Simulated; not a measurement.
# Timings for CH3Cl3Si: PBE, MP2 and more

CH3Cl3Si has 8 atoms, and is taken here with a charge of −1 and with spin multiplicity 2. A run at the MP2/def2-SVP level (101 basis functions) needed 2.2 s, on 1 thread of an Arm Neoverse V2.

Neighbour distances: Si–Cl 2.30 Å, Si–C 1.91 Å, C–H 1.10 Å. Single points, computed with an electronic-structure code. Settings: def2-SVP (101 functions); unrestricted. Hardware for each run: 1 thread of an Arm Neoverse V2.

| Method | Energy (hartree) | Correlation energy (hartree) | Wall time | Notes |
| --- | --- | --- | --- | --- |
| PBE | −1708.84607 | – | 4.5 s |  |
| HF | −1706.64390 | – | 2.0 s |  |
| B3LYP | −1709.67722 | – | 6.0 s |  |
| MP2 | −1707.27170 | −0.62780 | 2.2 s | 21 frozen orbitals |

No ratio to PBE is drawn for B3LYP or MP2, because of searches for a lower state.

The MP2 run was launched with `dft run run.yaml --threads 1 --pin off --max-ram 3480MiB --events-out events.jsonl --progress --plain --runs-dir runs`.

Times are wall-clock times, each measured once on a shared host, where other jobs can slow it. The program was a development build of December 2026, and later builds may differ in speed. Unless noted, its times include a search for a lower state from other starts. The results hold for the settings shown, and need not be converged.
